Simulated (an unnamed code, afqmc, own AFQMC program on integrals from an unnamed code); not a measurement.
# C4H11BS: results and run times by method

C4H11BS has 17 atoms, and is taken here as neutral and with spin multiplicity 3, which need not be its ground state. A run at the CCSD(T)/def2-TZVPP level (351 basis functions) needed 2.2 min in the unnamed code, on one NVIDIA H100 GPU and 1 thread of an AMD EPYC 7R13 (Zen 3).

Neighbour distances include: B–S 1.80 Å, C–C 1.53 to 1.54 Å, B–C 1.58 Å, S–H 1.35 Å. The geometry need not be a minimum. Single points, computed with the unnamed code. Settings: unrestricted. Each run used one NVIDIA H100 GPU and 1 thread of an AMD EPYC 7R13 (Zen 3).

| Method | Basis | Energy (hartree) | Correlation energy (hartree) | Wall time | Notes |
| --- | --- | --- | --- | --- | --- |
| PBE | def2-TZVP (258 functions) | −581.57758 | – | 21 s |  |
| r²SCAN | def2-TZVP (258 functions) | −581.87337 | – | 32 s |  |
| B3LYP | def2-TZVP (258 functions) | −582.04389 | – | 30 s |  |
| PBE0 | def2-TZVP (258 functions) | −581.64114 | – | 35 s |  |
| ωB97M-V | def2-TZVP (258 functions) | −581.86583 | – | 45 s |  |
| B2PLYP | def2-TZVP (258 functions) | −581.68448 | – | 21 s | 10 frozen orbitals |
| MP2 | def2-QZVPP (685 functions) | −581.07855 | −1.03119 | 19 s | 10 frozen orbitals |
| CCSD(T) | def2-TZVPP (351 functions) | −581.11444 | −1.08775 | 2.2 min | 10 frozen orbitals |

No ratio to PBE/def2-TZVP is drawn for the higher levels, because of different settings or searches for a lower state.

The geometry is the same as above. Single point, run with afqmc (an in-house AFQMC program). Settings: def2-SVP (143 functions); unrestricted; 36 correlated electrons; integrals made beforehand. AFQMC/CISD (phaseless, with the CISD trial state; statistical error 0.89 millihartree) result: energy −580.58462 hartree.

The CCSD(T)/def2-TZVPP run was launched with `dft run in.yaml --threads 1 --pin off --events-out ev --progress --plain --max-ram 16896MiB --backend cuda --devices 0, --max-vram 18GiB`.

Each time is the wall time of a single run on a host shared with other jobs, which makes it rough. Other jobs may have used the GPU too. The times of the unnamed code are those of a development build of December 2026. Unless noted, its times include a search for a lower state from other starts. Results belong to these settings; their convergence is not shown here.
